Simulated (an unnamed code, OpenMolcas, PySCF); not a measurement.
SiHCl2 at 16 levels of theory: results, times and hardware

SiHCl2 has 4 atoms, and is taken here with a charge of +1 and with spin multiplicity 1. A run at the full CI/STO-3G level (28 basis functions) took 1.9 s in the unnamed code, on 1 thread of an Arm Neoverse V2.

Neighbour distances: Si–Cl 2.05 Å, Si–H 1.49 Å. Single points, computed with the unnamed code. Settings: STO-3G (28 functions). Each one ran with 1 thread of an Arm Neoverse V2.

Method    Energy (hartree)  Correlation energy (hartree)  Wall time  Notes
PBE       −1196.31282       –                             1.2 s
revPBE    −1196.64925       –                             1.2 s
r²SCAN    −1196.84151       –                             3.3 s
HF        −1195.12243       –                             0.16 s
B3LYP     −1196.86203       –                             1.3 s
PBE0      −1196.48737       –                             1.2 s
ωB97M-V   −1196.99572       –                             22 s
B2PLYP    −1196.41360       –                             1.9 s      15 frozen orbitals
MP2       −1195.18443       −0.06200                      0.20 s     15 frozen orbitals
RPA@PBE   −1195.25231       −0.15922                      2.0 s      15 frozen orbitals
CCSD(T)   −1195.20788       −0.08545                      0.24 s     15 frozen orbitals
CCSDT     −1195.20903       −0.08661                      0.34 s     15 frozen orbitals
CCSDT(Q)  −1195.20916       −0.08673                      0.38 s     15 frozen orbitals
CCSDTQ    −1195.20906       −0.08664                      6.0 s      15 frozen orbitals
full CI   −1195.20904       –                             1.9 s      15 frozen orbitals

With matching settings and hardware, B2PLYP took about 1.5 times as long as PBE, RPA@PBE about 1.6 times and full CI about 1.5 times. No ratio to PBE is drawn for some of the others, because of different settings or a very short run. CCSDTQ lies 1.18 millihartree below CCSD(T).

The geometry is the same as above. Single points, computed with PySCF 2.14.0. Settings: STO-3G (28 functions). Hardware for each run: 1 thread of an Arm Neoverse V1.

Method   Energy (hartree)  Correlation energy (hartree)  HOMO–LUMO gap (eV)  Notes
PBE      −1196.31282       –                             2.16
r²SCAN   −1196.84148       –                             2.46
PBE0     −1196.48737       –                             4.27
B2PLYP   −1196.41360       –                             –                   15 frozen orbitals
MP2      −1195.18443       −0.06200                      –                   15 frozen orbitals
CISD     −1195.20096       −0.07853                      –                   15 frozen orbitals
CCSD(T)  −1195.20788       −0.08545                      –                   15 frozen orbitals
CCSDT    −1195.20903       −0.08661                      –                   15 frozen orbitals

CCSDT lies 1.15 millihartree below CCSD(T).

The geometry is the same as above. Single points, run with OpenMolcas 26.06. Settings: STO-3G (28 functions). Hardware for each run: 1 thread of an Arm Neoverse V2.

Method  Energy (hartree)  Correlation energy (hartree)  HOMO–LUMO gap (eV)  Notes
PBE     −1196.31283       –                             2.16
r²SCAN  −1196.84150       –                             2.46
HF      −1195.12243       –                             10.97
B3LYP   −1196.86204       –                             3.81
B2PLYP  −1196.41360       –                             –                   15 frozen orbitals
MP2     −1195.18443       −0.06200                      –                   15 frozen orbitals
CISD    −1195.20096       −0.07853                      –                   15 frozen orbitals

The full CI run was launched with:
    dft run in.yaml --threads 1 --pin off --max-ram 2610MiB --events-out events.jsonl --progress --plain --runs-dir runs

Each time is the wall time of a single run on a host shared with other jobs, which makes it rough. The unnamed code was a development build of December 2026, and later builds may differ in speed. Unless noted, its times include a search for a lower state from other starts. Results belong to these settings; their convergence is not shown here.
